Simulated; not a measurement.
What B97 and B3LYP cost for C3H11AsSi

C3H11AsSi has 16 atoms, and is taken here with a charge of +1 and with spin multiplicity 2. A run at the B3LYP-D3(BJ)/def2-TZVP level (244 basis functions) finished in 18 s, on 4 threads of an Intel Xeon 6975P-C (Granite Rapids).

Neighbour distances include: Si–As 2.36 Å, C–As 2.00 Å, C–C 1.52 Å, As–H 1.53 Å. Single point with forces, run with an electronic-structure code. Settings: def2-TZVP (244 functions); restricted open-shell; no search from other starts. B3LYP-D3(BJ) took 18 s on 4 threads of an Intel Xeon 6975P-C (Granite Rapids). Result: energy −2646.13243 hartree.

Another geometry was used too. Neighbour distances: C–C 1.90 Å. No bond of normal length joins its 15 pieces, which come within 1.36 Å. The geometry need not be a minimum. Single point with forces, run with an electronic-structure code. Settings: STO-3G (53 functions); unrestricted; density fitting. B97 took 3.2 s on 4 threads of an Intel Xeon 6975P-C (Granite Rapids). Result: energy −2615.29913 hartree.

The B3LYP-D3(BJ)/def2-TZVP run was launched with:
    dft run in.yaml --threads 4 --pin off --events-out ev --progress --plain --max-ram 11315MiB

Times are wall-clock times, each measured once on a shared host, where other jobs can slow it. The program was a development build of December 2026, and later builds may differ in speed. Unless noted, its times include a search for a lower state from other starts. Results belong to these settings; their convergence is not shown here.
